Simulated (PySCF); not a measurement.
# Timings for C2H11GeOPSi: BP86 and PBE0

C2H11GeOPSi (SMILES C[O][GeH]([PH2])[CH2][SiH3]) has 17 atoms, and is taken here as neutral and with spin multiplicity 1. An NMR calculation at the PBE0/pcSseg-1 level (195 basis functions) finished in 59 s in PySCF, on 1 thread of an Arm Neoverse V1. Every run below took under five minutes.

Neighbour distances include: Ge–P 2.33 Å, Ge–O 1.78 Å, Ge–C 1.98 Å, Si–C 1.90 Å. NMR calculations, run with PySCF 2.14.0 (with in-house routines). Settings: density fitting. Hardware for each run: 1 thread of an Arm Neoverse V1.

| Method | Basis | Mean C shielding (ppm) | Mean H shielding (ppm) | HOMO–LUMO gap (eV) | Wall time | Notes |
| --- | --- | --- | --- | --- | --- | --- |
| BP86 | def2-SVPD (237 functions) | 159.1 | 28.68 | 5.10 | 79 s |  |
| PBE0 | pcSseg-1 (195 functions) | 156.6 | 28.80 | 7.32 | 59 s | also field gradients |

No ratio is drawn from the two times, since the runs differ in settings.

Each time is the wall time of a single run on a shared host, where other jobs can slow it. Results belong to these settings; their convergence is not shown here.
